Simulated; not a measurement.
# C3H8AlN at 2 levels of theory: results, times and hardware

C3H8AlN (SMILES C[CH]([AlH2])C=N) has 13 atoms, and is taken here as neutral and with spin multiplicity 1. A geometry optimisation at the B3LYP/def2-SVP level (114 basis functions) finished in 1.9 min, on 2 threads of an Intel Xeon Platinum 8559C (Emerald Rapids). Every run below took under five minutes.

Neighbour distances at the start include: Al–C 2.00 Å, C–N 1.28 Å, C–C 1.47 to 1.56 Å, Al–H 1.59 to 1.61 Å. Geometry optimisations, computed with an electronic-structure code. Settings: def2-SVP (114 functions).

| Method | Energy (hartree) | Dipole (D) | Wall time | Hardware |
| --- | --- | --- | --- | --- |
| PBE-D4 | −415.73985 | 3.22 | 26 s | 4 threads, Intel Xeon Platinum 8488C (Sapphire Rapids) |
| B3LYP | −416.12681 | 3.75 | 1.9 min | 2 threads, Intel Xeon Platinum 8559C (Emerald Rapids) |

No cost ratio is given, since the runs differ in hardware and settings.

The B3LYP run was launched with `dft run input.yaml --threads 2 --pin off --max-ram 3072MiB --backend cpu --events-out ev --progress --plain --runs-dir out`.

Each time is the wall time of a single run on a shared host, where other jobs can slow it. The times of the program are those of a development build of December 2026. Unless noted, its times include a search for a lower state from other starts. The results hold for the settings shown, and need not be converged.
